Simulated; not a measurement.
AgAl15N16 at 2 levels of theory: results, times and hardware

The system is a supercell of composition AgAl15N16 with a charge of −1 per cell. A run at the HSE06 level (32 atoms, 1×1×1 shifted k mesh) needed 7.7 s, on one NVIDIA H100 GPU and 4 threads of an AMD EPYC 7R13 (Zen 3).

Cell: 32 atoms, edges of 6.228, 6.228 and 9.967 Å, angles of 90°, 90° and 120°, 10.46 Å³ per atom. Single points with forces, populations and analysis of states, computed with an electronic-structure code. Settings: a 1×1×1 shifted k mesh; spin-polarised; symmetry off.

Method  Basis        Gap (eV)  Largest force (eV/Å)  Net moment (μB)  Wall time  Hardware
r²SCAN  PAW, 500 eV  0.58      0.257                 1.00             21 s       4 threads, AMD EPYC 7R13 (Zen 3)
HSE06   PAW, 420 eV  1.60      0.189                 1.00             7.7 s      1 × NVIDIA H100 + 4 threads, AMD EPYC 7R13 (Zen 3)

No ratio is drawn from the two times, since the runs differ in hardware and settings. At one k point in this cell, the results of HSE06 may be off.

The HSE06 run was launched with:
    dft run in.yaml --threads 4 --pin off --max-ram 42750MiB --runs-dir r --events-out ev --progress --plain --backend cuda --devices 0, --max-vram 37GiB

Times are wall-clock times, each measured once on a shared host, where other jobs can slow it. Other jobs may have used the GPU too. The times of the program are those of a development build of December 2026. With spin, its times can include a search for a lower state. Gaps lie between the cell's highest filled and lowest empty level on the k mesh. The 1×1×1 mesh is coarse, and a denser one would cost more. Results belong to these settings; their convergence is not shown here.
